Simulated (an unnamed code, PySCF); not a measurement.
Timings for C4H7BOSi: r²SCAN, CCSD(T) and more

C4H7BOSi (SMILES Bc1coc([SiH3])c1) has 14 atoms, and is taken here as neutral and with spin multiplicity 1. A run at the CCSD(T)/def2-SVP level (137 basis functions) needed 29 s in the unnamed code, on 2 threads of an Intel Xeon at 2.7 GHz.

Neighbour distances include: Si–C 1.87 Å, C–O 1.33 to 1.39 Å, C–C 1.37 to 1.45 Å, B–C 1.53 Å. Single points, run with the unnamed code. Hardware for each run: 2 threads of an Intel Xeon at 2.7 GHz.

Method   Basis                       Energy (hartree)  Correlation energy (hartree)  Wall time  Notes
MP2      def2-TZVPP (326 functions)  −545.17711        −1.08187                      19 s       11 frozen orbitals
CCSD(T)  def2-SVP (137 functions)    −544.67952        −0.97381                      29 s       11 frozen orbitals

No ratio is drawn from the two times, since the runs differ in settings.

Another geometry was used too. Neighbour distances include: Si–C 1.87 Å, C–O 1.33 to 1.36 Å, C–C 1.36 to 1.43 Å, B–C 1.53 Å. NMR calculation with field gradients, computed with PySCF 2.14.0 (with in-house routines). Settings: pcSseg-1 (161 functions); density fitting; PBE0. Result: mean C shielding 36.4 ppm, mean H shielding 25.44 ppm, HOMO–LUMO gap 5.35 eV.

Neighbour distances include: Si–C 1.87 Å, C–O 1.33 to 1.36 Å, C–C 1.36 to 1.43 Å, B–C 1.53 Å. Single point, run with the unnamed code. Settings: def2-SVP (137 functions); no search from other starts. r²SCAN-D4 took 3.3 s on 2 threads of an Intel Xeon at 2.7 GHz. Result: energy −545.70230 hartree, HOMO–LUMO gap 3.89 eV.

The CCSD(T)/def2-SVP run was launched with:
    dft run input.yaml --threads 2 --pin off --max-ram 5220MiB --events-out events.jsonl --progress --plain --runs-dir runs

Each time is the wall time of a single run on a shared host, where other jobs can slow it. The unnamed code was a development build of December 2026, and later builds may differ in speed. Unless noted, its times include a search for a lower state from other starts. Results belong to these settings; their convergence is not shown here.
